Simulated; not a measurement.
# The cost of calculations on GeSi3H10

GeSi3H10 (SMILES [SiH3][SiH2][GeH2][SiH3]) has 14 atoms, and is taken here as neutral and with spin multiplicity 3, which need not be its ground state. A run at the B97/def2-TZVP level (219 basis functions) finished in 99 s, on 4 threads of an Arm Neoverse V2. Every run below took under five minutes.

Neighbour distances: Ge–Si 2.38 Å, Si–Si 2.34 Å, Ge–H 1.54 Å, Si–H 1.49 Å. Single point, run with an electronic-structure code. Settings: def2-TZVP (219 functions); unrestricted; density fitting. B97 took 99 s on 4 threads of an Arm Neoverse V2. Result: energy −2951.09081 hartree.

Another geometry was used too. Neighbour distances: Ge–Si 2.34 to 2.36 Å, Si–Si 2.32 Å, Ge–H 1.52 Å, Si–H 1.46 to 1.47 Å. Single point, run with an electronic-structure code. Settings: def2-SVP (136 functions); unrestricted; no search from other starts. r²SCAN-D4 took 3.6 s on 2 threads of an AMD EPYC 9R45 (Zen 5). Result: energy −2950.64292 hartree.

The B97/def2-TZVP run was launched with `dft run in.yaml --threads 4 --pin off --events-out ev --progress --plain --max-ram 11315MiB`.

Each time is the wall time of a single run on a shared host, where other jobs can slow it. The program was a development build of December 2026, and later builds may differ in speed. Unless noted, its times include a search for a lower state from other starts. The results hold for the settings shown, and need not be converged.
